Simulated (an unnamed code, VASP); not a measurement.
TaW4Ge3: PBE and r²SCAN

The system is a crystal of composition TaW4Ge3. A run at the r²SCAN level (8 atoms, 10×10×4 k mesh) took 62 s in the unnamed code, on 1 thread of an Arm Neoverse V2.

Starting cell: 8 atoms, space group P4/mmm, edges of 3.250, 3.250 and 13.000 Å, angles of 90°, 17.16 Å³ per atom. Relaxation of cell and atoms, run with VASP 6.6.1. Settings: plane waves to 500 eV with PAW (Ge_d, Ta_pv, W_sv); a 5×5×2 k mesh; no spin polarisation; PBE. Result: relaxed volume 15.96 Å³/atom, no gap.

Another cell: 8 atoms, space group P4/mmm, edges of 3.293, 3.293 and 11.792 Å, angles of 90°, 15.98 Å³ per atom. Single point with forces and stress, run with the unnamed code. Settings: plane waves to 500 eV with PAW; a 10×10×4 k mesh; no spin polarisation. r²SCAN took 62 s on 1 thread of an Arm Neoverse V2. Result: no gap, pressure −4.3 GPa, largest force 0.192 eV/Å.

The r²SCAN run was launched with:
    dft run input.yaml --threads 1 --pin off --max-ram 2560MiB --backend cpu --events-out ev --progress --plain --runs-dir out

Each time is the wall time of a single run on a shared host, where other jobs can slow it. The times of the unnamed code are those of a development build of December 2026. The results hold for the settings shown, and need not be converged.
